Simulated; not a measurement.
# How long does HSE06 take for BSn24O48?

The system is a supercell of composition BSn24O48 with a charge of +3 per cell. A run at the HSE06 level (73 atoms, 1×1×1 k mesh) took 2.1 min, on 8 threads of an Arm Neoverse V1, building on an earlier run. Every run below took under five minutes.

Cell: 73 atoms, edges of 9.655, 9.655 and 9.714 Å, angles of 90°, 12.40 Å³ per atom. Single points with forces, computed with an electronic-structure code. Settings: a 1×1×1 k mesh; no spin polarisation. Hardware for each run: 8 threads of an Arm Neoverse V1.
- PBE (plane waves to 420 eV with PAW (an earlier set); started from an earlier run): 3.9 s; gap 0.65 eV, largest force 0.020 eV/Å
- r²SCAN (plane waves to 500 eV with PAW (an earlier set)): 15 s; gap 1.30 eV, largest force 0.120 eV/Å
- HSE06 (plane waves to 420 eV with PAW (an earlier set); started from an earlier run; also populations and analysis of states): 2.1 min; gap 2.38 eV, largest force 0.217 eV/Å

No ratio to PBE is drawn for r²SCAN or HSE06, since the runs differ in settings. From PBE to HSE06 the gap goes from 0.65 to 2.38 eV.

The HSE06 run was launched with `dft run input.yaml --threads 8 --pin off --max-ram 19783MiB --backend cpu --events-out ev --progress --plain --runs-dir out`.

Each time is the wall time of a single run on a host shared with other jobs, which makes it rough. The program was a development build of December 2026, and later builds may differ in speed. Gaps lie between the cell's highest filled and lowest empty level on the k mesh. Results belong to these settings; their convergence is not shown here.
